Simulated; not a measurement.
# CCl2Na: results and run times by method

CCl2Na (SMILES [Na][C-](Cl)Cl) has 4 atoms, and is taken here with a charge of −1 and with spin multiplicity 1. A run at the CCSD(T)/def2-TZVPPD level (174 basis functions) finished in 2.5 min, on 2 threads of an Arm Neoverse V1. Every run below took under five minutes.

Neighbour distances: C–Cl 1.83 Å, Na–C 2.42 Å. Single points, computed with an electronic-structure code. Settings: def2-TZVPPD (174 functions). Hardware for each run: 2 threads of an Arm Neoverse V1.
- PBE-D4: 8.0 s; energy −1120.27212 hartree
- r²SCAN-D4: 17 s; energy −1120.68088 hartree
- B3LYP-D4: 8.5 s; energy −1120.84312 hartree
- PBE0-D4: 3.9 s; energy −1120.33926 hartree, HOMO–LUMO gap 1.11 eV
- ωB97M-V: 16 s; energy −1120.70124 hartree
- CCSD(T) (12 frozen orbitals): 2.5 min; energy −1119.49367 hartree, correlation energy −0.85197 hartree

At the same numerical settings on the same kind of machine, r²SCAN-D4 took about 2.1 times as long as PBE-D4, ωB97M-V about 2.0 times and CCSD(T) about 19 times. The highest filled level lies above zero in at least one run, where the extra charge is then held only by the finite basis.

The CCSD(T) run was launched with `dft run in.yaml --threads 2 --pin off --events-out ev --progress --plain --max-ram 4352MiB`.

Times are wall-clock times, each measured once on a shared host, where other jobs can slow it. The times of the program are those of a development build of December 2026. Unless noted, its times include a search for a lower state from other starts. Results belong to these settings; their convergence is not shown here.
